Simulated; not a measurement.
# NaPt3 at 7 levels of theory: results, times and hardware

NaPt3 has 4 atoms, and is taken here with a charge of +1 and with spin multiplicity 3, which need not be its ground state. A run at the RPA@PBE/def2-TZVP level (152 basis functions) needed 8.5 s, on 4 threads of an AMD EPYC 7B13 (Zen 3), building on an earlier run.

Neighbour distances: Pt–Pt 2.45 to 2.56 Å, Na–Pt 2.89 to 3.13 Å. Single points, computed with an electronic-structure code. Settings: def2-TZVP (152 functions); unrestricted; no search from other starts; core potential; started from an earlier run. Each run used 4 threads of an AMD EPYC 7B13 (Zen 3).

| Method | Energy (hartree) | Correlation energy (hartree) | Wall time | Notes |
| --- | --- | --- | --- | --- |
| LDA | −518.80853 | – | 3.2 s |  |
| PBE-D4 | −520.18740 | – | 5.0 s |  |
| r²SCAN-D4 | −520.27857 | – | 13 s |  |
| B3LYP-D4 | −520.28649 | – | 15 s |  |
| PBE0-D4 | −520.01475 | – | 9.5 s |  |
| r²SCAN0-D4 | −520.05868 | – | 26 s |  |
| RPA@PBE | −518.79120 | −1.98308 | 8.5 s | 1 frozen orbital |

No ratio to PBE-D4 is drawn for the higher levels, because of a start from an earlier run.

The RPA@PBE run was launched with `dft run in.yaml --threads 4 --pin off --events-out ev --progress --plain --max-ram 3916MiB`.

Each time is the wall time of a single run on a shared host, where other jobs can slow it. The program was a development build of December 2026, and later builds may differ in speed. The results hold for the settings shown, and need not be converged.
